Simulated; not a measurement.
# Gd: results and run times by method

The system is a crystal of composition Gd. A relaxation of cell and atoms at the r²SCAN level (1 atom, 9×9×9 k mesh) took 20 s, on 2 threads of an Intel Xeon Platinum 8259CL (Cascade Lake).

Starting cell: 1 atom, space group Im-3m, edges of 3.507 Å, angles of 109.5°, 33.22 Å³ per atom. Relaxations of cell and atoms, computed with an electronic-structure code. Settings: spin-polarised.
- PBE (plane waves to 420 eV with PAW; 7×7×7 mesh): 2.3 s on 2 threads of an Arm Neoverse V2; relaxed volume 33.15 Å³/atom, no gap, net moment 7.62 μB
- PBEsol (all-electron LAPW; 9×9×9 mesh): 45 s on 2 threads of an Intel Xeon Platinum 8375C (Ice Lake); relaxed volume 30.91 Å³/atom, no gap, net moment 7.58 μB
- r²SCAN (plane waves to 500 eV with PAW; 9×9×9 mesh; also fields on a grid): 20 s on 2 threads of an Intel Xeon Platinum 8259CL (Cascade Lake); relaxed volume 33.59 Å³/atom, no gap, net moment 8.01 μB

No ratio to PBE is drawn for r²SCAN, since the runs differ in hardware and settings.

The r²SCAN run was launched with `dft run input.yaml --threads 2 --pin off --max-ram 5632MiB --backend cpu --events-out ev --progress --plain --runs-dir out`.

Times are wall-clock times, each measured once on a host shared with other jobs, which makes it rough. The program was a development build of December 2026, and later builds may differ in speed. With spin, its times can include a search for a lower state. Some runs may not have reached the lowest state. The results hold for the settings shown, and need not be converged.
